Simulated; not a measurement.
# How long does PBE0-DH take for C3H10Ge?

C3H10Ge has 14 atoms, and is taken here with a charge of +1 and with spin multiplicity 2. A run at the PBE0-DH/def2-TZVP level (201 basis functions) needed 2.4 min, on 4 threads of an Intel Xeon Platinum 8488C (Sapphire Rapids).

Neighbour distances: Ge–C 1.97 Å, Ge–H 1.55 Å, C–H 1.10 Å. Single point, run with an electronic-structure code. Settings: def2-TZVPD (255 functions); unrestricted. PBE0 took 46 s on 2 threads of an AMD EPYC 9R45 (Zen 5). Result: energy −2196.61125 hartree.

Another geometry was used too. Neighbour distances: Ge–C 1.96 Å, Ge–H 1.55 Å, C–H 1.09 Å. Single point with forces, run with an electronic-structure code. Settings: def2-TZVP (201 functions); unrestricted. PBE0-DH (12 frozen orbitals) took 2.4 min on 4 threads of an Intel Xeon Platinum 8488C (Sapphire Rapids). Result: energy −2196.51114 hartree.

The PBE0-DH/def2-TZVP run was launched with `dft run in.yaml --threads 4 --pin off --events-out ev --progress --plain --max-ram 10444MiB`.

Each time is the wall time of a single run on a shared host, where other jobs can slow it. The times of the program are those of a development build of December 2026. Unless noted, its times include a search for a lower state from other starts. Results belong to these settings; their convergence is not shown here.
